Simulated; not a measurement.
# What HF and r²SCAN cost for C2H6BeGe

C2H6BeGe has 10 atoms, and is taken here as neutral and with spin multiplicity 1. A run at the r²SCAN-D4/def2-SVP level (99 basis functions) took 2.1 s, on 2 threads of an Arm Neoverse V1.

Neighbour distances include: Ge–C 1.85 Å, Be–Ge 2.51 Å, C–C 1.46 Å, Be–C 1.76 to 1.86 Å. No bond of normal length joins C2H4BeGe, H and H, which come within 0.80 Å. Single points, run with an electronic-structure code. Hardware for each run: 2 threads of an Arm Neoverse V1.
- r²SCAN-D4 (def2-SVP, 99 functions; no search from other starts): 2.1 s; energy −2171.04453 hartree
- HF (STO-3G, 39 functions): 0.20 s; energy −2144.33862 hartree

No ratio is drawn from the two times, since the runs differ in settings.

The r²SCAN-D4/def2-SVP run was launched with `dft run input.yaml --threads 2 --pin off --max-ram 4350MiB --events-out events.jsonl --progress --plain --runs-dir runs`.

Times are wall-clock times, each measured once on a host shared with other jobs, which makes it rough. The times of the program are those of a development build of December 2026. Unless noted, its times include a search for a lower state from other starts. The results hold for the settings shown, and need not be converged.
